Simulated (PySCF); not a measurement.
# The cost of calculations on C6H7FO

C6H7FO (SMILES C#CC(C)C(F)C=O) has 15 atoms, and is taken here as neutral and with spin multiplicity 1. A run at the B3LYP/def2-TZVP level (290 basis functions) took 70 s in PySCF, on 1 thread of an Intel Xeon at 2.5 GHz. Every run below took under five minutes.

Neighbour distances: C–F 1.37 Å, C–O 1.20 Å, C–C 1.21 to 1.54 Å, C–H 1.07 to 1.12 Å. Single points, computed with PySCF 2.14.0 (with in-house routines). Settings: density fitting. Hardware for each run: 1 thread of an Intel Xeon at 2.5 GHz.
- OPBE (6-311G**, 186 functions; continuum solvent, acetonitrile): 25 s; energy −407.74160 hartree, HOMO–LUMO gap 3.83 eV, dipole 1.75 D
- B3LYP (def2-TZVP, 290 functions; continuum solvent, chloroform): 70 s; energy −408.00349 hartree, HOMO–LUMO gap 5.95 eV, dipole 1.73 D

No ratio is drawn from the two times, since the runs differ in settings.

Times are wall-clock times, each measured once on a shared host, where other jobs can slow it. The results hold for the settings shown, and need not be converged.
